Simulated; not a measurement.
# What HF and r²SCAN cost for BPNH2F

BPNH2F (SMILES FP1BN1) has 6 atoms, and is taken here as neutral and with spin multiplicity 1. A run at the r²SCAN-D4/def2-SVP level (70 basis functions) took 3.6 s, on 1 thread of an AMD EPYC (Zen 3).

Neighbour distances include: P–F 1.68 Å, P–N 1.73 Å, B–P 1.89 Å, B–N 1.36 Å. Single points, run with an electronic-structure code. Each run used 1 thread of an AMD EPYC (Zen 3).

| Method | Basis | Energy (hartree) | HOMO–LUMO gap (eV) | Wall time | Notes |
| --- | --- | --- | --- | --- | --- |
| r²SCAN-D4 | def2-SVP (70 functions) | −521.65819 | 5.06 | 3.6 s | no search from other starts |
| HF | STO-3G (26 functions) | −514.21299 | – | 0.50 s |  |

No cost ratio is given, since the runs differ in settings.

The r²SCAN-D4/def2-SVP run was launched with `dft run input.yaml --threads 1 --pin off --max-ram 2610MiB --events-out events.jsonl --progress --plain --runs-dir runs`.

Times are wall-clock times, each measured once on a shared host, where other jobs can slow it. The times of the program are those of a development build of December 2026. Unless noted, its times include a search for a lower state from other starts. The results hold for the settings shown, and need not be converged.
